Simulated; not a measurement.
# BGeSiH2Br at 2 levels of theory: results, times and hardware

BGeSiH2Br (SMILES [BH2][Ge](=[Si])[Br]) has 6 atoms, and is taken here as neutral and with spin multiplicity 3, which need not be its ground state. A run at the r²SCAN-D4/def2-SVP level (106 basis functions) needed 3.0 s, on 2 threads of an Intel Xeon Platinum 8375C (Ice Lake).

Neighbour distances: Ge–Br 2.44 Å, Ge–Si 2.41 Å, B–Ge 2.02 Å, B–H 1.17 Å. Single points, run with an electronic-structure code. Settings: unrestricted. Each one ran with 2 threads of an Intel Xeon Platinum 8375C (Ice Lake).

| Method | Basis | Energy (hartree) | Wall time | Notes |
| --- | --- | --- | --- | --- |
| r²SCAN-D4 | def2-SVP (106 functions) | −4965.87841 | 3.0 s | no search from other starts |
| HF | STO-3G (52 functions) | −4907.48908 | 2.9 s |  |

No cost ratio is given, since the runs differ in settings.

The r²SCAN-D4/def2-SVP run was launched with `dft run input.yaml --threads 2 --pin off --max-ram 4350MiB --events-out events.jsonl --progress --plain --runs-dir runs`.

Each time is the wall time of a single run on a host shared with other jobs, which makes it rough. The times of the program are those of a development build of December 2026. Unless noted, its times include a search for a lower state from other starts. Results belong to these settings; their convergence is not shown here.
